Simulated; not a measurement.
# What LC-ωPBE and PBE-QIDH cost for C2H5BrSi

C2H5BrSi has 9 atoms, and is taken here with a charge of +1 and with spin multiplicity 2. A run at the PBE-QIDH/ANO-RCC-VTZP level (207 basis functions) needed 11 s, on 4 threads of an Intel Xeon Platinum 8581C (Emerald Rapids). Every run below took under a minute.

Neighbour distances include: C–Br 1.92 Å, Si–C 1.85 Å, C–C 1.53 Å, Si–H 1.47 to 1.48 Å. Single point with forces, computed with an electronic-structure code. Settings: cc-pVDZ (98 functions); restricted open-shell. LC-ωPBE took 3.0 s on 4 threads of an Intel Xeon Platinum 8581C (Emerald Rapids). Result: energy −2941.94855 hartree.

Another geometry was used too. Neighbour distances include: C–Br 1.77 Å, Si–C 1.70 to 1.71 Å, C–C 1.41 Å, Si–H 1.36 Å. The geometry need not be a minimum. Single point, run with an electronic-structure code. Settings: ANO-RCC-VTZP (207 functions); unrestricted. PBE-QIDH (16 frozen orbitals) took 11 s on 4 threads of an Intel Xeon Platinum 8581C (Emerald Rapids). Result: energy −2974.24313 hartree.

The PBE-QIDH/ANO-RCC-VTZP run was launched with `dft run in.yaml --threads 4 --pin off --events-out ev --progress --plain --max-ram 10444MiB`.

Times are wall-clock times, each measured once on a host shared with other jobs, which makes it rough. The program was a development build of December 2026, and later builds may differ in speed. Unless noted, its times include a search for a lower state from other starts. The results hold for the settings shown, and need not be converged.
